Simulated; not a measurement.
# CH6AlN at 8 levels of theory: results, times and hardware

CH6AlN has 9 atoms, and is taken here with a charge of +1 and with spin multiplicity 2. A run at the CCSD(T)/def2-TZVPP level (188 basis functions) took 4.0 min, on 2 threads of an Intel Xeon Platinum 8581C (Emerald Rapids). Every run below took under five minutes.

Neighbour distances include: Al–N 2.00 Å, Al–C 1.95 Å, C–N 1.52 Å, Al–H 1.59 Å. Single points, run with an electronic-structure code. Settings: unrestricted. Hardware for each run: 2 threads of an Intel Xeon Platinum 8581C (Emerald Rapids).

| Method | Basis | Energy (hartree) | Correlation energy (hartree) | Wall time | Notes |
| --- | --- | --- | --- | --- | --- |
| PBE-D4 | def2-TZVPP (188 functions) | −338.33251 | – | 5.5 s |  |
| r²SCAN-D4 | def2-TZVPP (188 functions) | −338.51229 | – | 5.5 s |  |
| B3LYP-D4 | def2-TZVPP (188 functions) | −338.62964 | – | 4.1 s |  |
| PBE0-D4 | def2-TZVPP (188 functions) | −338.36565 | – | 3.6 s |  |
| ωB97M-V | def2-TZVPP (188 functions) | −338.51760 | – | 8.5 s |  |
| B2PLYP | def2-TZVPP (188 functions) | −338.38909 | – | 7.0 s | 7 frozen orbitals |
| MP2 | def2-QZVPP (364 functions) | −337.94066 | −0.46928 | 40 s | 7 frozen orbitals |
| CCSD(T) | def2-TZVPP (188 functions) | −337.95589 | −0.49682 | 4.0 min | 7 frozen orbitals |

No ratio to PBE-D4/def2-TZVPP is drawn for the higher levels, because of different settings or searches for a lower state.

The CCSD(T)/def2-TZVPP run was launched with `dft run in.yaml --threads 2 --pin off --events-out ev --progress --plain --max-ram 4352MiB`.

Times are wall-clock times, each measured once on a shared host, where other jobs can slow it. The times of the program are those of a development build of December 2026. Unless noted, its times include a search for a lower state from other starts. The results hold for the settings shown, and need not be converged.
